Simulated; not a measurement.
# C12H6Cu2F12N2O8: results and run times by method

C12H6Cu2F12N2O8 has 42 atoms, and is taken here as neutral and with spin multiplicity 1. A run at the PBE0-D4/def2-SVP level (568 basis functions) finished in 6.0 s, on one NVIDIA H100 GPU and 2 threads of an AMD EPYC 7R13 (Zen 3), building on an earlier run. Every run below took under a minute.

Neighbour distances include: Cu–Cu 2.70 Å, Cu–O 2.01 to 2.05 Å, Cu–N 2.17 Å, C–F 1.34 to 1.35 Å. Single points, computed with an electronic-structure code. Settings: no search from other starts. Each run used one NVIDIA H100 GPU and 2 threads of an AMD EPYC 7R13 (Zen 3).
- LDA (def2-SVP, 568 functions; density fitting; started from an earlier run): 6.5 s; energy −5627.05293 hartree, HOMO–LUMO gap 0.50 eV
- PBE-D4 (def2-SVP, 568 functions; density fitting; started from an earlier run): 6.5 s; energy −5646.52403 hartree, HOMO–LUMO gap 0.49 eV
- r²SCAN-D4 (def2-SVP, 568 functions; density fitting; started from an earlier run): 8.5 s; energy −5648.24689 hartree, HOMO–LUMO gap 0.51 eV
- HF (STO-3G, 212 functions): 5.5 s; energy −5567.83777 hartree, HOMO–LUMO gap 6.07 eV
- PBE0-D4 (def2-SVP, 568 functions; density fitting; started from an earlier run): 6.0 s; energy −5646.42593 hartree, HOMO–LUMO gap 1.73 eV
- r²SCANh-D4 (def2-SVP, 568 functions; density fitting; started from an earlier run): 10 s; energy −5648.03431 hartree, HOMO–LUMO gap 1.00 eV

No ratio to PBE-D4/def2-SVP is drawn for r²SCAN-D4/def2-SVP, PBE0-D4/def2-SVP or r²SCANh-D4/def2-SVP, because of a start from an earlier run.

The PBE0-D4/def2-SVP run was launched with `dft run in.yaml --threads 2 --pin off --events-out ev --progress --plain --max-ram 32768MiB --backend cuda --devices 0, --max-vram 18GiB`.

Each time is the wall time of a single run on a host shared with other jobs, which makes it rough. Other jobs may have used the GPU too. The program was a development build of December 2026, and later builds may differ in speed. Results belong to these settings; their convergence is not shown here.
